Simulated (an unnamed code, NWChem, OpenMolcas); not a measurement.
# How long does CCSD(T) take for CH4F2NSi?

CH4F2NSi has 9 atoms, and is taken here with a charge of +1 and with spin multiplicity 1. A run at the CCSD(T)/def2-SVP level (94 basis functions) took 42 s in the unnamed code, on 1 thread of an Arm Neoverse V2.

Neighbour distances include: Si–F 1.59 Å, Si–N 1.69 Å, Si–C 1.82 Å, N–H 1.01 Å. Single points, run with the unnamed code. Settings: def2-SVP (94 functions). Hardware for each run: 1 thread of an Arm Neoverse V2.

| Method | Energy (hartree) | Correlation energy (hartree) | HOMO–LUMO gap (eV) | Wall time | Notes |
| --- | --- | --- | --- | --- | --- |
| BLYP | −583.80912 | – | – | 12 s |  |
| PBE | −583.40332 | – | – | 13 s |  |
| r²SCAN | −583.69621 | – | – | 27 s |  |
| HF | −581.91427 | – | 8.73 | 2.7 s |  |
| B3LYP | −583.87672 | – | 1.02 | 15 s |  |
| PBE0 | −583.43104 | – | 1.28 | 8.1 s |  |
| ωB97M-V | −583.74682 | – | 5.13 | 2.3 min |  |
| B2PLYP | −583.48596 | – | – | 19 s | 9 frozen orbitals |
| MP2 | −582.63942 | −0.72516 | – | 3.3 s | 9 frozen orbitals |
| CCSD(T) | −582.69093 | −0.77667 | – | 42 s | 9 frozen orbitals |

At the same numerical settings on the same kind of machine, MP2 took about 0.41 times as long as PBE0. A ratio under one can come from fewer iterations or a quieter host. No ratio to PBE0 is drawn for B2PLYP or CCSD(T), because of different settings or searches for a lower state. MP2 gives 93 % of the correlation energy of CCSD(T).

The geometry is the same as above. Single points, run with OpenMolcas 26.06. Settings: def2-SVP (94 functions). Hardware for each run: 1 thread of an Intel Xeon 6975P-C (Granite Rapids).

| Method | Energy (hartree) | Correlation energy (hartree) | HOMO–LUMO gap (eV) | Notes |
| --- | --- | --- | --- | --- |
| PBE | −583.40332 | – | 0.02 |  |
| r²SCAN | −583.68941 | – | 1.59 |  |
| HF | −581.91427 | – | 8.73 |  |
| PBE0 | −583.43104 | – | 1.28 |  |
| B2PLYP | −583.48596 | – | – | 9 frozen orbitals |
| MP2 | −582.63942 | −0.72516 | – | 9 frozen orbitals |
| CCSD(T) | −582.69093 | −0.77667 | – | 9 frozen orbitals |

MP2 gives 93 % of the correlation energy of CCSD(T).

The geometry is the same as above. Single points, run with NWChem 7.3.0. Settings: def2-SVP (94 functions). Hardware for each run: 1 thread of an Intel Xeon 6975P-C (Granite Rapids).

| Method | Energy (hartree) | Correlation energy (hartree) | HOMO–LUMO gap (eV) | Notes |
| --- | --- | --- | --- | --- |
| PBE | −583.40332 | – | – |  |
| HF | −581.91427 | – | 8.73 |  |
| PBE0 | −583.43104 | – | 1.28 |  |
| MP2 | −582.63942 | −0.72516 | – | 9 frozen orbitals |
| CCSD(T) | −582.69093 | −0.77667 | – | 9 frozen orbitals |

MP2 gives 93 % of the correlation energy of CCSD(T).

The CCSD(T) (unnamed code) run was launched with `dft run input.yaml --threads 1 --pin off --max-ram 3480MiB --events-out events.jsonl --progress --plain --runs-dir runs`.

Times are wall-clock times, each measured once on a host shared with other jobs, which makes it rough. The times of the unnamed code are those of a development build of December 2026. Unless noted, its times include a search for a lower state from other starts. The results hold for the settings shown, and need not be converged.
